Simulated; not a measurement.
# The cost of calculations on InAlN2

The system is a crystal of composition InAlN2. A run at the G₀W₀@PBE level (4 atoms, 6×6×4 k mesh) needed 36 s, on one NVIDIA H100 GPU and 2 threads of an AMD EPYC 7R13 (Zen 3). Every run below took under five minutes.

Cell: 4 atoms, space group P3m1, edges of 3.308, 3.308 and 5.454 Å, angles of 90°, 90° and 120°, 12.92 Å³ per atom. Single points, computed with an electronic-structure code. Settings: no spin polarisation.

| Method | Basis | k mesh | Gap (eV) | Pressure (GPa) | Largest force (eV/Å) | Wall time | Hardware | Notes |
| --- | --- | --- | --- | --- | --- | --- | --- | --- |
| PBE | PAW, 420 eV | 6×6×4 | 1.00 | 4.1 | 0.116 | 1.8 s | 4 threads, Arm Neoverse N1 | also forces, stress and fields on a grid |
| r²SCAN | PAW, 500 eV | 9×9×4 | 1.37 | 0.0 | 0.003 | 5.1 s | 2 threads, Arm Neoverse V1 | also forces and stress |
| HSE06 | PAW, 420 eV | 6×6×4 | 2.09 | −1.1 | 0.188 | 34 s | 4 threads, Arm Neoverse V2 | also forces, stress and bands on a path |
| G₀W₀@HSE06 | PAW, 420 eV | 6×6×4 | 2.52 | – | – | 63 s | 1 × NVIDIA H100 + 2 threads, AMD EPYC 7R13 (Zen 3) | 283 empty bands; screening to 180 eV; contour deformation |
| G₀W₀@PBE | PAW, 420 eV | 6×6×4 | 1.88 | – | – | 36 s | 1 × NVIDIA H100 + 2 threads, AMD EPYC 7R13 (Zen 3) | 283 empty bands; screening to 180 eV; plasmon pole |
| G₀W₀@PBE0 | PAW, 420 eV | 6×6×4 | 2.72 | – | – | 61 s | 1 × NVIDIA H100 + 2 threads, AMD EPYC 7R13 (Zen 3) | 283 empty bands; screening to 180 eV; contour deformation |

No ratio to PBE is drawn for the higher levels, since the runs differ in hardware and settings. The gap is 1.09 eV wider with HSE06 than with PBE. The 2.52 eV of G₀W₀@HSE06 is a quasiparticle gap; its starting point has 2.09 eV.

Starting cell: 4 atoms, space group P3m1, edges of 3.247, 3.247 and 5.260 Å, angles of 90°, 90° and 120°, 12.00 Å³ per atom. Relaxation of cell and atoms, run with an electronic-structure code. Settings: plane waves to 500 eV with PAW; a 6×6×4 k mesh; no spin polarisation. r²SCAN took 30 s on 1 thread of an AMD EPYC 7R43 (Zen 3). Result: relaxed volume 12.92 Å³/atom, gap 1.37 eV.

The r²SCAN (relaxation) run was launched with `dft run input.yaml --threads 1 --pin off --max-ram 2560MiB --backend cpu --events-out ev --progress --plain --runs-dir out`.

Times are wall-clock times, each measured once on a host shared with other jobs, which makes it rough. Other jobs may have used the GPU too. The program was a development build of December 2026, and later builds may differ in speed. Gaps are read on the k mesh, which can miss the band edges. Results belong to these settings; their convergence is not shown here.
